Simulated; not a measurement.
# How long does r²SCAN take for CH8Si3?

CH8Si3 (SMILES C[SiH2][Si][SiH3]) has 12 atoms, and is taken here as neutral and with spin multiplicity 1. A run at the r²SCAN-D4/def2-SVP level (108 basis functions) took 2.5 s, on 2 threads of an Arm Neoverse V2. Every run below took under ten seconds.

Neighbour distances: Si–Si 2.31 Å, Si–C 1.91 Å, Si–H 1.47 to 1.48 Å, C–H 1.08 to 1.09 Å. Single points, run with an electronic-structure code. Each run used 2 threads of an Arm Neoverse V2.
- r²SCAN-D4 (def2-SVP, 108 functions; no search from other starts): 2.5 s; energy −910.90538 hartree
- HF (STO-3G, 40 functions): 0.16 s; energy −898.81841 hartree

No ratio is drawn from the two times, since the runs differ in settings.

The r²SCAN-D4/def2-SVP run was launched with `dft run input.yaml --threads 2 --pin off --max-ram 4350MiB --events-out events.jsonl --progress --plain --runs-dir runs`.

Times are wall-clock times, each measured once on a shared host, where other jobs can slow it. The program was a development build of December 2026, and later builds may differ in speed. Unless noted, its times include a search for a lower state from other starts. The results hold for the settings shown, and need not be converged.
